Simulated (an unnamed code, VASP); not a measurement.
# The cost of calculations on KAuF2

The system is a crystal of composition KAuF2. A relaxation of cell and atoms at the r²SCAN+rVV10 level (8 atoms, 6×6×6 k mesh) took 82 s in the unnamed code, on 4 threads of an Arm Neoverse V1.

Starting cell: 8 atoms, space group I-42d, edges of 7.689 Å, angles of 143.3°, 143.3° and 52.8°, 20.13 Å³ per atom. Relaxation of cell and atoms, run with the unnamed code. Settings: plane waves to 500 eV with PAW; a 6×6×6 k mesh; no spin polarisation. r²SCAN+rVV10 took 82 s on 4 threads of an Arm Neoverse V1. Result: relaxed volume 19.47 Å³/atom, gap 0.70 eV.

Starting cell: 8 atoms, space group I-42d, edges of 6.681 Å, angles of 131.5°, 131.5° and 71.1°, 20.50 Å³ per atom. Relaxation of cell and atoms, computed with VASP 6.6.1. Settings: plane waves to 600 eV with PAW (Au, F, K_sv); a 6×6×6 k mesh; no spin polarisation; PBEsol. Result: relaxed volume 20.25 Å³/atom, gap 0.31 eV.

The r²SCAN+rVV10 run was launched with `dft run input.yaml --threads 4 --pin off --max-ram 4608MiB --backend cpu --events-out ev --progress --plain --runs-dir out`.

Each time is the wall time of a single run on a host shared with other jobs, which makes it rough. The times of the unnamed code are those of a development build of December 2026. Gaps are read on the k mesh, which can miss the band edges. The results hold for the settings shown, and need not be converged.
